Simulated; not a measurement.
What PBE and CCSDT(Q) cost for COTi

COTi has 3 atoms, and is taken here as neutral and with spin multiplicity 3, which need not be its ground state. A run at the CCSDT(Q)/def2-SVP level (59 basis functions) finished in 4.0 min, on 1 thread of an Arm Neoverse V2. Every run below took under five minutes.

Neighbour distances: Ti–O 1.94 Å, Ti–C 2.06 Å, C–O 1.22 Å. Single points, computed with an electronic-structure code. Settings: def2-SVP (59 functions); unrestricted. Hardware for each run: 1 thread of an Arm Neoverse V2.

Method    Energy (hartree)  Correlation energy (hartree)  Wall time  Notes
PBE       −962.12462        –                             20 s
r²SCAN    −962.37961        –                             52 s
HF        −960.88745        –                             14 s
B3LYP     −962.48051        –                             9.0 s
PBE0      −962.13646        –                             10 s
ωB97M-V   −962.37327        –                             73 s
B2PLYP    −962.09844        –                             51 s       11 frozen orbitals
RPA@PBE   −961.40011        −0.62103                      22 s       11 frozen orbitals
CCSD(T)   −961.23981        −0.35236                      73 s       11 frozen orbitals
CCSDT(Q)  −961.24686        −0.35941                      4.0 min    11 frozen orbitals

No ratio to PBE is drawn for the higher levels, because of searches for a lower state. ⟨S²⟩ of the unrestricted determinant reaches 2.84, against 2.00 for a pure spin state. CCSDT(Q) lies 7.05 millihartree below CCSD(T). The T1 diagnostic reaches 0.097, so coupled cluster is less dependable here than usual.

The CCSDT(Q) run was launched with:
    dft run in.yaml --threads 1 --pin off --events-out ev --progress --plain --max-ram 2393MiB

Each time is the wall time of a single run on a host shared with other jobs, which makes it rough. The times of the program are those of a development build of December 2026. Unless noted, its times include a search for a lower state from other starts. The results hold for the settings shown, and need not be converged.
